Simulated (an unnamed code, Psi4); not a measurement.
# CI4 at 10 levels of theory: results, times and hardware

CI4 (SMILES IC(I)(I)I) has 5 atoms, and is taken here as neutral and with spin multiplicity 3, which need not be its ground state. A run at the MP3/def2-SVP level (118 basis functions) needed 45 s in Psi4, on 1 thread of an Intel Xeon 6975P-C (Granite Rapids).

Neighbour distances: C–I 2.15 Å. Single points, computed with Psi4 1.11. Settings: def2-SVP (118 functions); unrestricted; core potential.

| Method | Energy (hartree) | Correlation energy (hartree) | Dipole (D) | Wall time | Hardware | Notes |
| --- | --- | --- | --- | --- | --- | --- |
| SVWN5 | −1226.79314 | – | 3.38 | 8.7 min | 1 thread, Intel Xeon Platinum 8488C (Sapphire Rapids) | also forces |
| r²SCAN | −1229.19239 | – | 0.00 | 63 s | 1 thread, Intel Xeon 6975P-C (Granite Rapids) |  |
| HF | −1224.24506 | – | 0.70 | 24 s | 1 thread, Intel Xeon Platinum 8488C (Sapphire Rapids) |  |
| BHLYP | −1228.48740 | – | 1.17 | 46 s | 1 thread, Intel Xeon 6975P-C (Granite Rapids) |  |
| HSE06 | −1228.74542 | – | 0.00 | 2.4 min | 1 thread, Intel Xeon Platinum 8375C (Ice Lake) |  |
| ωB97X-V | −1228.65091 | – | 1.24 | 2.6 min | 1 thread, Intel Xeon 6975P-C (Granite Rapids) |  |
| B2PLYP | −1227.56020 | – | – | 47 s | 1 thread, Intel Xeon 6975P-C (Granite Rapids) | 17 frozen orbitals; density fitting for correlation |
| MP3 | −1224.88967 | −0.64461 | – | 45 s | 1 thread, Intel Xeon 6975P-C (Granite Rapids) | 17 frozen orbitals |

No ratio to SVWN5 is drawn for the higher levels, since the runs differ in hardware and settings.

The geometry is the same as above. Single points, run with the unnamed code. Settings: def2-SVP (118 functions); unrestricted; core potential. Hardware for each run: 1 thread of an Arm Neoverse V1.

| Method | Energy (hartree) |
| --- | --- |
| revPBE | −1228.91092 |
| HF | −1224.26145 |
| PBE0 | −1228.74618 |

No ratio to revPBE is drawn for PBE0, because of searches for a lower state.

The MP3 run was launched with `python calc.py`.

Times are wall-clock times, each measured once on a shared host, where other jobs can slow it. The unnamed code was a development build of December 2026. The results hold for the settings shown, and need not be converged.
